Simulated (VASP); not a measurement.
# CaZrS3: results and run times by method

The system is a crystal of composition CaZrS3. A run at the HSE06 level (5 atoms, 4×4×4 k mesh) took 66 min in VASP, with 1 MPI rank on an Intel Xeon Platinum 8375C (Ice Lake).

Cell: 5 atoms, space group Pm-3m, edges of 4.970 Å, angles of 90°, 24.56 Å³ per atom. Single points, computed with VASP 6.6.1. Settings: no spin polarisation.

| Method | Basis | k mesh | Gap (eV) | Pressure (GPa) | Wall time | Hardware |
| --- | --- | --- | --- | --- | --- | --- |
| PBE | PAW (Ca_sv, S, Zr_sv), 520 eV | 6×6×6 | 0.42 | 0.4 | 42 s | 1 MPI rank, Intel Xeon 6975P-C (Granite Rapids) |
| HSE06 | PAW (Ca_sv, S, Zr_sv), 400 eV | 4×4×4 | 1.12 | −0.7 | 66 min | 1 MPI rank, Intel Xeon Platinum 8375C (Ice Lake) |

No cost ratio is given, since the runs differ in hardware and settings. The time of HSE06 includes a first step with PBE, which took 16 s.

Each step of the HSE06 run was launched with `mpirun -np 1 vasp_std > vasp.out`.

Times are wall-clock times, each measured once on a shared host, where other jobs can slow it. Gaps are read on the k mesh, which can miss the band edges. The results hold for the settings shown, and need not be converged.
